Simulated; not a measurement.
How long does CCSD(T) take for H2SeSO?

H2SeSO has 5 atoms, and is taken here as neutral and with spin multiplicity 1. A run at the CCSD(T)/def2-TZVPP level (149 basis functions) needed 24 s, on 2 threads of an AMD EPYC 7B13 (Zen 3).

Neighbour distances: Se–S 2.27 Å, S–O 1.47 Å, Se–H 1.47 Å, S–H 1.38 Å. Single points, computed with an electronic-structure code. Settings: def2-TZVPP (149 functions). Each one ran with 2 threads of an AMD EPYC 7B13 (Zen 3).

Method     Energy (hartree)  Correlation energy (hartree)  HOMO–LUMO gap (eV)  Wall time  Notes
PBE-D4     −2875.59120       –                             –                   1.2 s
r²SCAN-D4  −2876.11590       –                             –                   2.7 s
B3LYP-D4   −2876.24511       –                             –                   1.9 s
PBE0-D4    −2875.68617       –                             5.81                1.9 s
ωB97M-V    −2875.99903       –                             –                   5.5 s
CCSD(T)    −2874.14344       −0.75168                      –                   24 s       15 frozen orbitals

At the same numerical settings on the same kind of machine, r²SCAN-D4 took about 2.1 times as long as PBE-D4, ωB97M-V about 4.4 times and CCSD(T) about 19 times.

The CCSD(T) run was launched with:
    dft run in.yaml --threads 2 --pin off --events-out ev --progress --plain --max-ram 4352MiB

Each time is the wall time of a single run on a host shared with other jobs, which makes it rough. The program was a development build of December 2026, and later builds may differ in speed. Unless noted, its times include a search for a lower state from other starts. The results hold for the settings shown, and need not be converged.
